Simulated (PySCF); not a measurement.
# Timings for C6H11Cl: WP04 and PBE0

C6H11Cl (SMILES ClCC1CCCC1) has 18 atoms, and is taken here as neutral and with spin multiplicity 1. An NMR calculation at the PBE0/IGLO-II level (233 basis functions) needed 54 s in PySCF, on 1 thread of an Intel Xeon at 2.7 GHz. Every run below took under a minute.

Neighbour distances: C–Cl 1.78 Å, C–C 1.52 to 1.54 Å, C–H 1.09 to 1.10 Å. NMR calculations, computed with PySCF 2.14.0 (with in-house routines). Settings: density fitting. Each run used 1 thread of an Intel Xeon at 2.7 GHz.
- PBE0 (IGLO-II, 233 functions): 54 s; mean C shielding 152.0 ppm, mean H shielding 29.89 ppm, HOMO–LUMO gap 9.22 eV
- WP04 (pcSseg-0, 89 functions): 12 s; mean C shielding 144.8 ppm, mean H shielding 31.51 ppm, HOMO–LUMO gap 8.55 eV

No cost ratio is given, since the runs differ in settings.

Each time is the wall time of a single run on a shared host, where other jobs can slow it. The results hold for the settings shown, and need not be converged.
